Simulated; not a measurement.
# What PBE and r²SCAN cost for NbAlF3

The system is a crystal of composition NbAlF3. A run at the r²SCAN level (10 atoms, 12×12×4 k mesh) needed 29 s, on 1 thread of an AMD EPYC 9R45 (Zen 5). Every run below took under a minute.

Cell: 10 atoms, space group P-31m, edges of 4.707, 4.707 and 11.019 Å, angles of 90°, 90° and 120°, 21.14 Å³ per atom. Single points with forces and stress, run with an electronic-structure code. Settings: no spin polarisation. Each run used 1 thread of an AMD EPYC 9R45 (Zen 5).
- PBE (plane waves to 420 eV with PAW; 6×6×2 mesh): 3.1 s; no gap, pressure 0.1 GPa, largest force 0.000 eV/Å
- r²SCAN (plane waves to 500 eV with PAW; 12×12×4 mesh): 29 s; no gap, pressure −2.5 GPa, largest force 0.451 eV/Å

No ratio is drawn from the two times, since the runs differ in settings.

The r²SCAN run was launched with `dft run input.yaml --threads 1 --pin off --max-ram 2560MiB --backend cpu --events-out ev --progress --plain --runs-dir out`.

Each time is the wall time of a single run on a shared host, where other jobs can slow it. The program was a development build of December 2026, and later builds may differ in speed. The results hold for the settings shown, and need not be converged.
